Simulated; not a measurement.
MgSiH3S at 2 levels of theory: results, times and hardware

MgSiH3S has 6 atoms, and is taken here with a charge of +1 and with spin multiplicity 1. A run at the r²SCAN-D4/def2-SVP level (69 basis functions) finished in 4.2 s, on 1 thread of an Intel Xeon at 2.5 GHz (Skylake/Cascade Lake).

Neighbour distances: Si–S 1.98 Å, Mg–Si 2.52 Å, Si–H 1.49 Å. No bond of normal length joins MgSiHS, H and H, which come within 0.86 Å. Single points, run with an electronic-structure code. Each run used 1 thread of an Intel Xeon at 2.5 GHz (Skylake/Cascade Lake).

Method     Basis                    Energy (hartree)  Wall time  Notes
r²SCAN-D4  def2-SVP (69 functions)  −888.88731        4.2 s      no search from other starts
HF         STO-3G (30 functions)    −877.38609        0.73 s

No cost ratio is given, since the runs differ in settings.

The r²SCAN-D4/def2-SVP run was launched with:
    dft run input.yaml --threads 1 --pin off --max-ram 2610MiB --events-out events.jsonl --progress --plain --runs-dir runs

Each time is the wall time of a single run on a shared host, where other jobs can slow it. The times of the program are those of a development build of December 2026. Unless noted, its times include a search for a lower state from other starts. The results hold for the settings shown, and need not be converged.
